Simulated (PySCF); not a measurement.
# The cost of calculations on YH5S3O

YH5S3O has 10 atoms, and is taken here as neutral and with spin multiplicity 1. A run at the TPSSh level (124 basis functions) finished in 14 s in PySCF, on 2 threads of an Arm Neoverse V1, building on an earlier run. Every run below took under a minute.

Neighbour distances include: Y–S 2.56 to 2.61 Å, Y–O 2.34 Å, Y–H 2.70 Å, S–H 1.35 Å. Single points with forces, run with PySCF 2.14.0. Settings: Y def2-SVP with ECP28, S def2-SVP, H def2-SVP, O def2-SVP (124 functions); density fitting; started from an earlier run. Each one ran with 2 threads of an Arm Neoverse V1.

| Method | Energy (hartree) | HOMO–LUMO gap (eV) | Dipole (D) | Wall time |
| --- | --- | --- | --- | --- |
| PBE | −1310.29329 | 3.83 | 4.55 | 9.3 s |
| TPSSh | −1310.94164 | 4.89 | 4.70 | 14 s |

No cost ratio is given, because of a start from an earlier run.

The TPSSh run was launched with `OMP_NUM_THREADS=2 python run.py`.

Each time is the wall time of a single run on a shared host, where other jobs can slow it. The results hold for the settings shown, and need not be converged.
